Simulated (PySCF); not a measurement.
# Timings for EuH6O3: BLYP, TPSSh and more

EuH6O3 has 10 atoms, and is taken here with a charge of +2 and with spin multiplicity 1. A run at the TPSSh level (103 basis functions) needed 8.1 s in PySCF, on 2 threads of an Arm Neoverse V2, building on an earlier run.

Neighbour distances: Eu–O 2.49 Å, O–H 0.98 Å. Single points with forces, computed with PySCF 2.14.0. Settings: Eu lcecp-0-SVP with ECP53, O def2-SVP, H def2-SVP (103 functions); density fitting; 7 f electrons in the core, outside the multiplicity; started from an earlier run. Each one ran with 2 threads of an Arm Neoverse V2.
- BLYP: 4.9 s; energy −257.96251 hartree, HOMO–LUMO gap 6.15 eV
- revPBE: 5.0 s; energy −258.00229 hartree, HOMO–LUMO gap 6.28 eV
- M06-L: 8.6 s; energy −258.02975 hartree, HOMO–LUMO gap 7.55 eV
- TPSSh: 8.1 s; energy −258.03376 hartree, HOMO–LUMO gap 7.71 eV

No ratio to BLYP is drawn for M06-L or TPSSh, because of a start from an earlier run.

The TPSSh run was launched with `OMP_NUM_THREADS=2 python run.py`.

Times are wall-clock times, each measured once on a host shared with other jobs, which makes it rough. Results belong to these settings; their convergence is not shown here.
